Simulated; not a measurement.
# Cs7GaPb8Br24 at 2 levels of theory: results, times and hardware

The system is a supercell of composition Cs7GaPb8Br24 with a charge of +2 per cell. A run at the HSE06 level (40 atoms, 1×1×1 shifted k mesh) finished in 16 s, on one NVIDIA GB200 GPU and 8 threads of an Arm Neoverse V2. Every run below took under a minute.

Cell: 40 atoms, edges of 11.763 Å, angles of 90°, 40.69 Å³ per atom. Single point with forces, populations and analysis of states, run with an electronic-structure code. Settings: plane waves to 420 eV with PAW; a 1×1×1 shifted k mesh; no spin polarisation; symmetry off. HSE06 took 16 s on one NVIDIA GB200 GPU and 8 threads of an Arm Neoverse V2. Result: gap 3.25 eV, largest force 0.105 eV/Å.

Starting cell: 40 atoms, edges of 11.763 Å, angles of 90°, 40.69 Å³ per atom. Its atoms' positions may differ from those above. Relaxation of the atoms, computed with an electronic-structure code. Further output: populations. Settings: plane waves to 420 eV with PAW; a 1×1×1 shifted k mesh; no spin polarisation; symmetry off. PBEsol took 29 s on one NVIDIA GB200 GPU and 8 threads of an Arm Neoverse V2. Result: gap 2.39 eV.

The HSE06 run was launched with `dft run in.yaml --threads 8 --pin off --max-ram 118750MiB --runs-dir r --events-out ev --progress --plain --backend cuda --devices 0, --max-vram 170GiB`.

Each time is the wall time of a single run on a host shared with other jobs, which makes it rough. Other jobs may have used the GPU too. The program was a development build of December 2026, and later builds may differ in speed. Gaps lie between the cell's highest filled and lowest empty level on the k mesh. The results hold for the settings shown, and need not be converged.
